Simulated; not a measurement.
# The cost of calculations on GaGeNH5

GaGeNH5 (SMILES [GaH2][NH][GeH2]) has 8 atoms, and is taken here as neutral and with spin multiplicity 2. A run at the r²SCAN-D4/def2-SVP level (103 basis functions) took 3.3 s, on 2 threads of an Intel Xeon Platinum 8488C (Sapphire Rapids).

Neighbour distances include: Ge–N 1.85 Å, Ga–N 1.84 Å, Ge–H 1.57 to 1.58 Å, Ga–H 1.55 to 1.56 Å. Single points, run with an electronic-structure code. Settings: unrestricted. Each one ran with 2 threads of an Intel Xeon Platinum 8488C (Sapphire Rapids).

| Method | Basis | Energy (hartree) | Wall time | Notes |
| --- | --- | --- | --- | --- |
| r²SCAN-D4 | def2-SVP (103 functions) | −4058.98432 | 3.3 s | no search from other starts |
| HF | STO-3G (46 functions) | −4009.32875 | 9.0 s |  |

No ratio is drawn from the two times, since the runs differ in settings. ⟨S²⟩ of the unrestricted determinant reaches 1.70, against 0.75 for a pure spin state.

The r²SCAN-D4/def2-SVP run was launched with `dft run input.yaml --threads 2 --pin off --max-ram 4350MiB --events-out events.jsonl --progress --plain --runs-dir runs`.

Times are wall-clock times, each measured once on a host shared with other jobs, which makes it rough. The program was a development build of December 2026, and later builds may differ in speed. Unless noted, its times include a search for a lower state from other starts. The results hold for the settings shown, and need not be converged.
